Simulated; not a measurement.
# Timings for ReAu4: PBE, MP2 and more

ReAu4 has 5 atoms, and is taken here with a charge of −1 and with spin multiplicity 1. A run at the MP2/def2-TZVPD level (215 basis functions) needed 38 s, on 4 threads of an Arm Neoverse V1, building on an earlier run. Every run below took under a minute.

Neighbour distances: Au–Au 2.67 to 3.16 Å, Re–Au 2.51 to 2.55 Å. Single points, run with an electronic-structure code. Settings: def2-TZVPD (215 functions); no search from other starts; core potential; started from an earlier run. Each one ran with 4 threads of an Arm Neoverse V1.

| Method | Energy (hartree) | Correlation energy (hartree) | HOMO–LUMO gap (eV) | Wall time | Notes |
| --- | --- | --- | --- | --- | --- |
| BLYP-D4 | −621.26878 | – | – | 7.5 s |  |
| PBE-D4 | −621.53714 | – | – | 8.0 s | also forces |
| r²SCAN-D4 | −621.57448 | – | 0.46 | 15 s |  |
| PBE0-D4 | −621.25356 | – | 2.29 | 25 s |  |
| B2PLYP | −620.35865 | – | – | 22 s | no frozen orbitals |
| MP2 | −618.87764 | −2.23956 | – | 38 s | no frozen orbitals |

No ratio to PBE-D4 is drawn for the higher levels, since the runs differ in settings.

The MP2 run was launched with `dft run in.yaml --threads 4 --pin off --events-out ev --progress --plain --max-ram 4787MiB`.

Times are wall-clock times, each measured once on a host shared with other jobs, which makes it rough. The program was a development build of December 2026, and later builds may differ in speed. Results belong to these settings; their convergence is not shown here.
